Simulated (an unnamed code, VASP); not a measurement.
# How long does r²SCAN take for CeTe3?

The system is a crystal of composition CeTe3. A relaxation at fixed volume at the r²SCAN level (8 atoms, 6×8×8 k mesh) needed 11 min in the unnamed code, on 4 threads of an Arm Neoverse V1.

Starting cell: 8 atoms, space group Cmcm, edges of 4.474, 13.537 and 13.537 Å, angles of 161.4°, 90° and 90°, 32.72 Å³ per atom. Relaxation at fixed volume, computed with the unnamed code. Settings: plane waves to 500 eV with PAW; a 6×8×8 k mesh; no spin polarisation. r²SCAN took 11 min on 4 threads of an Arm Neoverse V1. Result: no gap.

Another cell: 8 atoms, space group Cmcm, edges of 4.359, 12.731 and 12.731 Å, angles of 160.3°, 90° and 90°, 29.79 Å³ per atom. Single point with forces, stress and populations, run with VASP 6.6.1. Settings: plane waves to 500 eV with PAW (Ce, Te); a 4×4×4 k mesh; spin-polarised; PBEsol. Result: no gap, pressure 0.2 GPa, largest force 0.113 eV/Å, net moment 1.35 μB.

The r²SCAN run was launched with `dft run input.yaml --threads 4 --pin off --max-ram 8192MiB --backend cpu --events-out ev --progress --plain --runs-dir out`.

Each time is the wall time of a single run on a shared host, where other jobs can slow it. The times of the unnamed code are those of a development build of December 2026. Some runs may not have reached the lowest state. The results hold for the settings shown, and need not be converged.
